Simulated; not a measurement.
# The cost of calculations on C2H2AlF

C2H2AlF has 6 atoms, and is taken here with a charge of +1 and with spin multiplicity 2. A run at the CCSD(T)/def2-TZVPP level (163 basis functions) needed 2.1 min, on 2 threads of an Arm Neoverse V1. Every run below took under five minutes.

Neighbour distances: Al–F 1.64 Å, Al–C 1.84 Å, C–C 1.38 Å, C–H 1.09 Å. Single points, run with an electronic-structure code. Settings: unrestricted. Hardware for each run: 2 threads of an Arm Neoverse V1.

| Method | Basis | Energy (hartree) | Correlation energy (hartree) | Wall time | Notes |
| --- | --- | --- | --- | --- | --- |
| PBE-D4 | def2-TZVPP (163 functions) | −419.09459 | – | 3.0 s |  |
| r²SCAN-D4 | def2-TZVPP (163 functions) | −419.31158 | – | 8.5 s |  |
| B3LYP-D4 | def2-TZVPP (163 functions) | −419.44949 | – | 4.6 s |  |
| PBE0-D4 | def2-TZVPP (163 functions) | −419.11704 | – | 4.6 s |  |
| ωB97M-V | def2-TZVPP (163 functions) | −419.35102 | – | 14 s |  |
| B2PLYP | def2-TZVPP (163 functions) | −419.18868 | – | 11 s | 8 frozen orbitals |
| MP2 | def2-QZVPP (301 functions) | −418.68469 | −0.65127 | 85 s | 8 frozen orbitals |
| CCSD(T) | def2-TZVPP (163 functions) | −418.66465 | −0.64646 | 2.1 min | 8 frozen orbitals |

No ratio to PBE-D4/def2-TZVPP is drawn for the higher levels, because of different settings or searches for a lower state.

The CCSD(T)/def2-TZVPP run was launched with `dft run in.yaml --threads 2 --pin off --events-out ev --progress --plain --max-ram 4352MiB`.

Each time is the wall time of a single run on a host shared with other jobs, which makes it rough. The times of the program are those of a development build of December 2026. Unless noted, its times include a search for a lower state from other starts. The results hold for the settings shown, and need not be converged.
